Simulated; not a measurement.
# AlSiH3O: results and run times by method

AlSiH3O has 6 atoms, and is taken here with a charge of +1 and with spin multiplicity 2. A run at the r²SCAN-D4/def2-SVP level (65 basis functions) finished in 7.9 s, on 1 thread of an Intel Xeon at 2.5 GHz (Skylake/Cascade Lake). Every run below took under ten seconds.

Neighbour distances: Si–O 1.56 Å, Al–O 1.74 Å, Al–H 1.55 Å. No bond of normal length joins AlSiHO, H and H, which come within 0.90 Å. Single points, run with an electronic-structure code. Settings: unrestricted. Each one ran with 1 thread of an Intel Xeon at 2.5 GHz (Skylake/Cascade Lake).

| Method | Basis | Energy (hartree) | Wall time | Notes |
| --- | --- | --- | --- | --- |
| r²SCAN-D4 | def2-SVP (65 functions) | −608.32096 | 7.9 s | no search from other starts |
| HF | STO-3G (26 functions) | −600.00816 | 2.0 s |  |

No cost ratio is given, since the runs differ in settings. A busy host probably lengthened the run of HF/STO-3G.

The r²SCAN-D4/def2-SVP run was launched with `dft run input.yaml --threads 1 --pin off --max-ram 2610MiB --events-out events.jsonl --progress --plain --runs-dir runs`.

Each time is the wall time of a single run on a shared host, where other jobs can slow it. The program was a development build of December 2026, and later builds may differ in speed. Unless noted, its times include a search for a lower state from other starts. Results belong to these settings; their convergence is not shown here.
